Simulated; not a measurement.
# Timings for CH8BNO2: PBE, CCSD(T) and more

CH8BNO2 has 13 atoms, and is taken here as neutral and with spin multiplicity 1. A run at the CCSD(T)/def2-TZVPP level (267 basis functions) finished in 2.0 min, on 8 threads of a virtual AMD Turin. Every run below took under five minutes.

Neighbour distances include: B–O 1.37 to 1.38 Å, B–N 1.41 Å, O–H 0.96 Å, N–H 1.00 Å. No bond of normal length joins BNH4O2 and CH4, which come within 2.38 Å. The geometry need not be a minimum. Single points, computed with an electronic-structure code. Each run used 8 threads of a virtual AMD Turin.

| Method | Basis | Energy (hartree) | Correlation energy (hartree) | HOMO–LUMO gap (eV) | Wall time | Notes |
| --- | --- | --- | --- | --- | --- | --- |
| BLYP-D4 | def2-TZVPP (267 functions) | −273.17537 | – | – | 1.9 s |  |
| PBE-D4 | def2-TZVPP (267 functions) | −272.91836 | – | – | 1.8 s |  |
| B97M-V | def2-TZVPP (267 functions) | −273.20345 | – | – | 4.1 s |  |
| r²SCAN-D4 | def2-TZVPP (267 functions) | −273.10019 | – | – | 2.6 s |  |
| HF | STO-3G (33 functions) | −267.98077 | – | – | 0.35 s |  |
| B3LYP-D4 | def2-TZVPP (267 functions) | −273.27397 | – | – | 2.3 s |  |
| PBE0-D4 | def2-TZVPP (267 functions) | −272.93865 | – | 8.09 | 2.3 s |  |
| ωB97M-V | def2-TZVPP (267 functions) | −273.13578 | – | – | 4.9 s |  |
| PBE-QIDH | def2-TZVPP (267 functions) | −272.90133 | – | – | 4.9 s | 5 frozen orbitals |
| MP2 | def2-QZVPP (525 functions) | −272.74763 | −1.06464 | – | 18 s | 5 frozen orbitals |
| RPA@PBE | def2-TZVPP (267 functions) | −273.20285 | −1.58354 | – | 6.5 s | 5 frozen orbitals |
| CCSD(T) | def2-TZVPP (267 functions) | −272.73082 | −1.06148 | – | 2.0 min | 5 frozen orbitals |

At the same numerical settings on the same kind of machine, PBE-QIDH/def2-TZVPP took about 2.7 times as long as PBE-D4/def2-TZVPP, RPA@PBE/def2-TZVPP about 3.6 times and CCSD(T)/def2-TZVPP about 67 times. No ratio to PBE-D4/def2-TZVPP is drawn for MP2/def2-QZVPP, since the runs differ in settings.

The CCSD(T)/def2-TZVPP run was launched with `dft run in.yaml --threads 8 --pin off --events-out ev --progress --plain --max-ram 19148MiB`.

Times are wall-clock times, each measured once on a host shared with other jobs, which makes it rough. The times of the program are those of a development build of December 2026. Unless noted, its times include a search for a lower state from other starts. Results belong to these settings; their convergence is not shown here.
